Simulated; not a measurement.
Timings for Zr31O65: PBEsol and HSE06

The system is a supercell of composition Zr31O65 with a charge of +2 per cell. A run at the HSE06 level (96 atoms, 1×1×1 shifted k mesh) took 2.2 min, on one NVIDIA GB300 GPU and 8 threads of an Arm Neoverse V2.

Cell: 96 atoms, edges of 10.256, 10.423 and 10.590 Å, angles of 90°, 99.6° and 90°, 11.63 Å³ per atom. Single point with forces, populations and analysis of states, run with an electronic-structure code. Settings: plane waves to 420 eV with PAW; a 1×1×1 shifted k mesh; spin-polarised; symmetry off. HSE06 took 2.2 min on one NVIDIA GB300 GPU and 8 threads of an Arm Neoverse V2. Result: gap 0.54 eV, largest force 1.249 eV/Å.

At one k point in this cell, the results of HSE06 may be off. The forces show that the atoms are well away from equilibrium.

Starting cell: 96 atoms, edges of 10.256, 10.423 and 10.590 Å, angles of 90°, 99.6° and 90°, 11.63 Å³ per atom. Its atoms' positions may differ from those above. Relaxation of the atoms, run with an electronic-structure code. Further output: populations. Settings: plane waves to 420 eV with PAW; a 1×1×1 shifted k mesh; no spin polarisation; symmetry off. PBEsol took 37 s on one NVIDIA GB300 GPU and 8 threads of an Arm Neoverse V2. Result: gap 0.05 eV.

The HSE06 run was launched with:
    dft run in.yaml --threads 8 --pin off --max-ram 118750MiB --runs-dir r --events-out ev --progress --plain --backend cuda --devices 0,

Times are wall-clock times, each measured once on a shared host, where other jobs can slow it. Other jobs may have used the GPU too. The program was a development build of December 2026, and later builds may differ in speed. With spin, its times can include a search for a lower state. Gaps lie between the cell's highest filled and lowest empty level on the k mesh. Some runs may not have reached the lowest state. The results hold for the settings shown, and need not be converged.
